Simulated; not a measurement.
Mg3H6: results and run times by method

Mg3H6 has 9 atoms, and is taken here with a charge of −1 and with spin multiplicity 2. A run at the PBE0-D4/def2-TZVPD level (159 basis functions) finished in 2.9 s, on 4 threads of an Arm Neoverse V2, building on an earlier run.

Neighbour distances: Mg–Mg 2.62 to 3.15 Å, Mg–H 1.70 to 2.01 Å. Single points, computed with an electronic-structure code. Settings: def2-TZVPD (159 functions); unrestricted; no search from other starts; started from an earlier run. Each one ran with 4 threads of an Arm Neoverse V2.

Method     Energy (hartree)  Wall time
PBE-D4     −603.44274        2.6 s
r²SCAN-D4  −603.74822        4.9 s
PBE0-D4    −603.50855        2.9 s

No ratio to PBE-D4 is drawn for r²SCAN-D4 or PBE0-D4, because of a start from an earlier run. The highest filled level lies above zero in at least one run, where the extra charge is then held only by the finite basis.

The PBE0-D4 run was launched with:
    dft run in.yaml --threads 4 --pin off --events-out ev --progress --plain --max-ram 3916MiB

Times are wall-clock times, each measured once on a host shared with other jobs, which makes it rough. The times of the program are those of a development build of December 2026. The results hold for the settings shown, and need not be converged.
